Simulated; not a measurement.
AlBSiH3O: results and run times by method

AlBSiH3O has 7 atoms, and is taken here with a charge of +1 and with spin multiplicity 1. A run at the CCSD(T)/def2-TZVPP level (188 basis functions) finished in 37 s, on 2 threads of an Arm Neoverse V1. Every run below took under a minute.

Neighbour distances include: Si–O 1.55 Å, Al–O 1.79 Å, Al–B 2.17 Å, Si–H 1.47 Å. Single points, computed with an electronic-structure code. Settings: def2-TZVPP (188 functions). Hardware for each run: 2 threads of an Arm Neoverse V1.

Method     Energy (hartree)  Correlation energy (hartree)  HOMO–LUMO gap (eV)  Wall time  Notes
PBE-D4     −633.11105        –                             –                   3.1 s
r²SCAN-D4  −633.40222        –                             –                   6.5 s
B3LYP-D4   −633.57791        –                             –                   2.6 s
PBE0-D4    −633.15789        –                             2.08                2.7 s
ωB97M-V    −633.44210        –                             –                   11 s
CCSD(T)    −632.44019        −0.54027                      –                   37 s       12 frozen orbitals

With matching settings and hardware, r²SCAN-D4 took about 2.1 times as long as PBE-D4, ωB97M-V about 3.4 times and CCSD(T) about 12 times.

The CCSD(T) run was launched with:
    dft run in.yaml --threads 2 --pin off --events-out ev --progress --plain --max-ram 4352MiB

Times are wall-clock times, each measured once on a shared host, where other jobs can slow it. The times of the program are those of a development build of December 2026. Unless noted, its times include a search for a lower state from other starts. The results hold for the settings shown, and need not be converged.
